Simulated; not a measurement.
The cost of calculations on CH5GeK

CH5GeK (SMILES [CH3][GeH2][K]) has 8 atoms, and is taken here as neutral and with spin multiplicity 3, which need not be its ground state. A run at the PBE0/def2-TZVPD level (172 basis functions) finished in 16 s, on 2 threads of an Intel Xeon at 2.7 GHz. Every run below took under a minute.

Neighbour distances: K–Ge 3.18 Å, Ge–C 2.02 Å, Ge–H 1.58 Å, C–H 1.10 Å. Single point, run with an electronic-structure code. Settings: def2-TZVPD (172 functions); unrestricted. PBE0 took 16 s on 2 threads of an Intel Xeon at 2.7 GHz. Result: energy −2717.48493 hartree.

Another geometry was used too. Neighbour distances: K–Ge 2.97 Å, Ge–C 2.00 Å, Ge–H 1.55 to 1.56 Å, C–H 1.09 Å. Single point, run with an electronic-structure code. Settings: def2-SVP (95 functions); unrestricted; no search from other starts. r²SCAN-D4 took 3.3 s on 2 threads of an Intel Xeon at 2.7 GHz. Result: energy −2717.50427 hartree.

The PBE0/def2-TZVPD run was launched with:
    dft run input.yaml --threads 2 --pin off --max-ram 4350MiB --events-out events.jsonl --progress --plain --runs-dir runs

Each time is the wall time of a single run on a host shared with other jobs, which makes it rough. The program was a development build of December 2026, and later builds may differ in speed. Unless noted, its times include a search for a lower state from other starts. Results belong to these settings; their convergence is not shown here.
